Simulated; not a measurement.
# CH3AlS2 at 6 levels of theory: results, times and hardware

CH3AlS2 has 7 atoms, and is taken here as neutral and with spin multiplicity 1. A run at the CCSD(T)/def2-TZVPP level (199 basis functions) took 15 s, on 2 threads of an AMD EPYC 9R45 (Zen 5).

Neighbour distances include: Al–S 2.35 Å, C–S 1.67 to 1.68 Å, Al–C 1.98 Å, S–H 1.35 Å. Single points, run with an electronic-structure code. Settings: def2-TZVPP (199 functions). Each run used 2 threads of an AMD EPYC 9R45 (Zen 5).

| Method | Energy (hartree) | Correlation energy (hartree) | HOMO–LUMO gap (eV) | Wall time | Notes |
| --- | --- | --- | --- | --- | --- |
| PBE-D4 | −1078.23526 | – | – | 0.95 s |  |
| r²SCAN-D4 | −1078.65542 | – | – | 1.6 s |  |
| B3LYP-D4 | −1078.82631 | – | – | 1.2 s |  |
| PBE0-D4 | −1078.32026 | – | 4.63 | 1.4 s |  |
| ωB97M-V | −1078.67619 | – | – | 3.5 s |  |
| CCSD(T) | −1077.28357 | −0.66254 | – | 15 s | 16 frozen orbitals |

On like hardware and at like settings, ωB97M-V took about 2.1 times as long as r²SCAN-D4, and CCSD(T) about 9.1 times.

The CCSD(T) run was launched with `dft run in.yaml --threads 2 --pin off --events-out ev --progress --plain --max-ram 4352MiB`.

Times are wall-clock times, each measured once on a shared host, where other jobs can slow it. The times of the program are those of a development build of December 2026. Unless noted, its times include a search for a lower state from other starts. The results hold for the settings shown, and need not be converged.
